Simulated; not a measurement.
# C28H16S7 at 3 levels of theory: results, times and hardware

C28H16S7 (SMILES c1csc(-c2ccc(-c3ccc(-c4ccc(-c5ccc(-c6ccc(-c7cccs7)s6)s5)s4)s3)s2)c1) has 51 atoms, and is taken here as neutral and with spin multiplicity 1. A run at the PBE0-D4/def2-SVP level (598 basis functions) finished in 15 s, on one NVIDIA H100 GPU and 2 threads of an AMD EPYC 7R13 (Zen 3), building on an earlier run.

Neighbour distances: C–S 1.72 to 1.75 Å, C–C 1.38 to 1.44 Å, C–H 1.09 Å. Single points, computed with an electronic-structure code. Settings: def2-SVP (598 functions); no search from other starts; density fitting; started from an earlier run. Each one ran with one NVIDIA H100 GPU and 2 threads of an AMD EPYC 7R13 (Zen 3).
- PBE-D4: 9.5 s; energy −3859.88390 hartree, HOMO–LUMO gap 1.47 eV
- r²SCAN-D4 (also forces): 13 s; energy −3861.54912 hartree, HOMO–LUMO gap 1.57 eV, dipole 0.59 D
- PBE0-D4 (also forces): 15 s; energy −3860.16308 hartree, HOMO–LUMO gap 2.68 eV, dipole 0.56 D

No ratio to PBE-D4 is drawn for r²SCAN-D4 or PBE0-D4, since the runs differ in settings. A busy host probably lengthened the runs of PBE-D4 and PBE0-D4.

The PBE0-D4 run was launched with `dft run in.yaml --threads 2 --pin off --events-out ev --progress --plain --max-ram 32768MiB --backend cuda --devices 0, --max-vram 18GiB`.

Each time is the wall time of a single run on a host shared with other jobs, which makes it rough. Other jobs may have used the GPU too. The times of the program are those of a development build of December 2026. Results belong to these settings; their convergence is not shown here.
